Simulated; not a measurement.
# The cost of calculations on CHGaSi2

CHGaSi2 (SMILES [Ga][C]1=[Si]=[SiH]1) has 5 atoms, and is taken here as neutral and with spin multiplicity 1. A run at the r²SCAN-D4/def2-SVP level (87 basis functions) finished in 0.80 s, on 2 threads of an Intel Xeon 6975P-C (Granite Rapids). Every run below took under ten seconds.

Neighbour distances: Ga–C 2.04 Å, Si–Si 2.27 Å, Si–C 1.85 to 1.86 Å, Si–H 1.49 Å. Single points, run with an electronic-structure code. Each run used 2 threads of an Intel Xeon 6975P-C (Granite Rapids).

| Method | Basis | Energy (hartree) | HOMO–LUMO gap (eV) | Wall time | Notes |
| --- | --- | --- | --- | --- | --- |
| r²SCAN-D4 | def2-SVP (87 functions) | −2541.90220 | 2.15 | 0.80 s | no search from other starts |
| HF | STO-3G (42 functions) | −2509.85047 | – | 0.86 s |  |

No ratio is drawn from the two times, since the runs differ in settings.

The r²SCAN-D4/def2-SVP run was launched with `dft run input.yaml --threads 2 --pin off --max-ram 4350MiB --events-out events.jsonl --progress --plain --runs-dir runs`.

Times are wall-clock times, each measured once on a host shared with other jobs, which makes it rough. The program was a development build of December 2026, and later builds may differ in speed. Unless noted, its times include a search for a lower state from other starts. Results belong to these settings; their convergence is not shown here.
